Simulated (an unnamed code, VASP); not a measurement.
# Timings for Li10Br10: HSE06 and more

The system is a slab of composition Li10Br10. A run at the HSE06 level (20 atoms, 4×4×1 k mesh) finished in 8.7 s in the unnamed code, on one NVIDIA GB200 GPU and 8 threads of an Arm Neoverse V2.

Cell: 20 atoms, edges of 3.826, 3.826 and 37.351 Å, angles of 90°. Single points with forces, populations and analysis of states, computed with the unnamed code. Settings: a 4×4×1 k mesh; no spin polarisation. Each run used one NVIDIA GB200 GPU and 8 threads of an Arm Neoverse V2.
- r²SCAN (plane waves to 500 eV with PAW): 3.0 s; gap 5.86 eV, largest force 0.066 eV/Å
- HSE06 (plane waves to 420 eV with PAW): 8.7 s; gap 6.14 eV, largest force 0.061 eV/Å

No ratio is drawn from the two times, since the runs differ in settings.

The cell is the same as above. Single point with forces and stress, computed with VASP 6.6.1. Settings: plane waves to 650 eV with PAW (Br, Li_sv); a 6×6×1 k mesh; no spin polarisation; PBEsol. Result: gap 4.92 eV, largest force 0.010 eV/Å.

The HSE06 run was launched with `dft run in.yaml --threads 8 --pin off --max-ram 118750MiB --runs-dir r --events-out ev --progress --plain --backend cuda --devices 0, --max-vram 170GiB`.

Each time is the wall time of a single run on a host shared with other jobs, which makes it rough. Other jobs may have used the GPU too. The unnamed code was a development build of December 2026, and later builds may differ in speed. Gaps lie between the cell's highest filled and lowest empty level on the k mesh. The results hold for the settings shown, and need not be converged.
